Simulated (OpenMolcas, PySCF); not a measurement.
# The cost of calculations on C4H7N

C4H7N (SMILES CCC[C]=[N-]) has 12 atoms, and is taken here with a charge of −1 and with spin multiplicity 2. A run at the PBE0-D3(BJ)/ma-def2-TZVP level (217 basis functions) took 16 s in PySCF, on 1 thread of an Arm Neoverse V2.

Neighbour distances: C–N 1.16 Å, C–C 1.46 to 1.53 Å, C–H 1.10 to 1.11 Å. Single points, computed with PySCF 2.14.0 (with in-house routines). Settings: ma-def2-TZVP (217 functions); unrestricted; density fitting. Hardware for each run: 1 thread of an Arm Neoverse V2.

| Method | Energy (hartree) | Wall time |
| --- | --- | --- |
| BHandHLYP | −211.29842 | 15 s |
| PBE0-D3(BJ) | −211.18462 | 16 s |

The highest filled level lies above zero in at least one run, where the extra charge is then held only by the finite basis.

Another geometry was used too. Neighbour distances: C–N 1.14 Å, C–C 1.44 to 1.53 Å, C–H 1.09 Å. Single point, computed with OpenMolcas 26.06. Settings: ANO-S-VDZP (105 functions); unrestricted; OPBE. Result: energy −211.25123 hartree.

The highest filled level lies above zero in at least one run, where the extra charge is then held only by the finite basis.

Times are wall-clock times, each measured once on a host shared with other jobs, which makes it rough. Results belong to these settings; their convergence is not shown here.
